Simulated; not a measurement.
# How long does r²SCAN take for NaMg14AlO16?

The system is a periodic cell of composition NaMg14AlO16. A run at the r²SCAN level (32 atoms, 5×3×3 k mesh) took 2.1 min, on 1 thread of an Arm Neoverse V1. Every run below took under five minutes.

Cell: 32 atoms, space group Pmmm, edges of 4.273, 8.496 and 8.524 Å, angles of 90°, 9.67 Å³ per atom. Single points with forces, stress, populations and field gradients, computed with an electronic-structure code. Settings: a 5×3×3 k mesh; no spin polarisation. Each run used 1 thread of an Arm Neoverse V1.

| Method | Basis | Gap (eV) | Pressure (GPa) | Largest force (eV/Å) | Wall time | Notes |
| --- | --- | --- | --- | --- | --- | --- |
| PBE | PAW, 420 eV | 4.07 | −0.3 | 0.060 | 75 s | also fields on a grid |
| r²SCAN | PAW, 500 eV | 4.91 | −5.8 | 0.152 | 2.1 min |  |

No ratio is drawn from the two times, since the runs differ in settings.

The r²SCAN run was launched with `dft run input.yaml --threads 1 --pin off --max-ram 2560MiB --backend cpu --events-out ev --progress --plain --runs-dir out`.

Each time is the wall time of a single run on a host shared with other jobs, which makes it rough. The times of the program are those of a development build of December 2026. Gaps are read on the k mesh, which can miss the band edges. Results belong to these settings; their convergence is not shown here.
